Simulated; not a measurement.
BeGa15N16 at 4 levels of theory: results, times and hardware

The system is a supercell of composition BeGa15N16. A run at the HSE06 level (32 atoms, 1×1×1 shifted k mesh) needed 59 s, on one NVIDIA H100 GPU and 2 threads of an AMD EPYC 7R13 (Zen 3), building on an earlier run.

Cell: 32 atoms, edges of 6.437, 6.437 and 10.487 Å, angles of 90°, 90° and 120°, 11.76 Å³ per atom. Single points with forces, run with an electronic-structure code. Settings: a 1×1×1 shifted k mesh; spin-polarised; total moment held. Each one ran with one NVIDIA H100 GPU and 2 threads of an AMD EPYC 7R13 (Zen 3).

Method  Basis                         Gap (eV)  Largest force (eV/Å)  Net moment (μB)  Wall time  Notes
LDA     PAW (an earlier set), 420 eV  0.14      0.283                 1.00             18 s
PBE     PAW (an earlier set), 550 eV  0.17      0.016                 1.00             9.1 s
r²SCAN  PAW (an earlier set), 500 eV  0.23      0.282                 1.00             9.4 s
HSE06   PAW (an earlier set), 420 eV  0.77      0.326                 1.00             59 s       started from an earlier run; also populations, field gradients and analysis of states

No ratio to PBE is drawn for r²SCAN or HSE06, since the runs differ in settings. From LDA to HSE06 the gap goes from 0.14 to 0.77 eV. At one k point in this cell, the results of HSE06 may be off.

Each time is the wall time of a single run on a host shared with other jobs, which makes it rough. Other jobs may have used the GPU too. The program was a development build of December 2026, and later builds may differ in speed. With spin, its times can include a search for a lower state. Gaps lie between the cell's highest filled and lowest empty level on the k mesh. The 1×1×1 mesh is coarse, and a denser one would cost more. The results hold for the settings shown, and need not be converged.
